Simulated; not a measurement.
# Timings for Zr2NbC2: PBE and r²SCAN

The system is a crystal of composition Zr2NbC2. A run at the r²SCAN level (5 atoms, 12×12×6 k mesh) finished in 3.3 min, on 1 thread of an Intel Xeon at 2.5 GHz (Skylake/Cascade Lake).

Cell: 5 atoms, space group P-3m1, edges of 3.292, 3.292 and 7.850 Å, angles of 90°, 90° and 120°, 14.74 Å³ per atom. Single points with forces, stress, bands on a path, DOS, Bader charges and populations, run with an electronic-structure code. Settings: a 12×12×6 k mesh; no spin polarisation. Each run used 1 thread of an Intel Xeon at 2.5 GHz (Skylake/Cascade Lake).

| Method | Basis | Gap (eV) | Pressure (GPa) | Largest force (eV/Å) | Wall time | Notes |
| --- | --- | --- | --- | --- | --- | --- |
| PBE | PAW, 420 eV | none | 0.0 | 0.000 | 2.8 min | also fields on a grid |
| r²SCAN | PAW, 500 eV | none | −0.1 | 0.029 | 3.3 min |  |

No cost ratio is given, since the runs differ in settings.

The r²SCAN run was launched with `dft run input.yaml --threads 1 --pin off --max-ram 2560MiB --backend cpu --events-out ev --progress --plain --runs-dir out`.

Each time is the wall time of a single run on a shared host, where other jobs can slow it. The program was a development build of December 2026, and later builds may differ in speed. The results hold for the settings shown, and need not be converged.
